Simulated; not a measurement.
# What PBE and CCSD(T) cost for K4

K4 has 4 atoms, and is taken here with a charge of −1 and with spin multiplicity 2. A run at the CCSD(T)/def2-TZVPPD level (144 basis functions) needed 1.9 min, on 4 threads of an Arm Neoverse V2, building on an earlier run.

Neighbour distances: K–K 4.53 to 4.62 Å. Single points, run with an electronic-structure code. Settings: unrestricted; no search from other starts. Each one ran with 4 threads of an Arm Neoverse V2.

| Method | Basis | Energy (hartree) | Correlation energy (hartree) | Wall time | Notes |
| --- | --- | --- | --- | --- | --- |
| PBE | def2-TZVPD (144 functions) | −2398.84957 | – | 14 s | started from an earlier run |
| revPBE | def2-TZVPD (144 functions) | −2399.31362 | – | 15 s | started from an earlier run |
| r²SCAN | def2-TZVPD (144 functions) | −2399.55976 | – | 21 s | started from an earlier run |
| HF | 6-31G (108 functions) | −2396.50323 | – | 4.2 s |  |
| B3LYP | def2-TZVPD (144 functions) | −2399.77266 | – | 9.0 s | started from an earlier run |
| PBE0 | def2-TZVPD (144 functions) | −2399.03553 | – | 12 s | started from an earlier run |
| r²SCANh | def2-TZVPD (144 functions) | −2399.56296 | – | 19 s | started from an earlier run |
| B2PLYP | def2-TZVPD (144 functions) | −2399.10851 | – | 14 s | 20 frozen orbitals; started from an earlier run |
| MP2 | def2-TZVPD (144 functions) | −2397.30285 | −0.66349 | 6.5 s | 20 frozen orbitals; started from an earlier run |
| RPA@PBE | def2-TZVPD (144 functions) | −2397.70099 | −1.09641 | 12 s | 20 frozen orbitals; started from an earlier run |
| CCSD(T) | def2-TZVPPD (144 functions) | −2397.38000 | −0.74064 | 1.9 min | 20 frozen orbitals; started from an earlier run |

No ratio to PBE/def2-TZVPD is drawn for the higher levels, because of different settings or a start from an earlier run. The highest filled level lies above zero in at least one run, where the extra charge is then held only by the finite basis. ⟨S²⟩ of the unrestricted determinant reaches 1.98, against 0.75 for a pure spin state. The T1 diagnostic reaches 0.061, so coupled cluster is less dependable here than usual.

The CCSD(T)/def2-TZVPPD run was launched with `dft run in.yaml --threads 4 --pin off --events-out ev --progress --plain --max-ram 3916MiB`.

Each time is the wall time of a single run on a host shared with other jobs, which makes it rough. The times of the program are those of a development build of December 2026. The results hold for the settings shown, and need not be converged.
